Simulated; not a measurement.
# C2H5ClGe: results and run times by method

C2H5ClGe (SMILES C[CH2][Ge][Cl]) has 9 atoms, and is taken here as neutral and with spin multiplicity 3, which need not be its ground state. A run at the B3LYP/6-31G* level (94 basis functions) finished in 20 s, on 1 thread of an Arm Neoverse V1. Every run below took under a minute.

Neighbour distances: Ge–Cl 2.20 Å, Ge–C 1.99 Å, C–C 1.52 Å, C–H 1.09 to 1.10 Å. Single points, computed with an electronic-structure code. Settings: unrestricted. Hardware for each run: 1 thread of an Arm Neoverse V1.
- HF (STO-3G, 42 functions): 0.93 s; energy −2584.03564 hartree
- B3LYP (6-31G*, 94 functions): 20 s; energy −2616.14656 hartree

No ratio is drawn from the two times, since the runs differ in settings.

The B3LYP/6-31G* run was launched with `dft run input.yaml --threads 1 --pin off --max-ram 2610MiB --events-out events.jsonl --progress --plain --runs-dir runs`.

Each time is the wall time of a single run on a shared host, where other jobs can slow it. The program was a development build of December 2026, and later builds may differ in speed. Unless noted, its times include a search for a lower state from other starts. The results hold for the settings shown, and need not be converged.
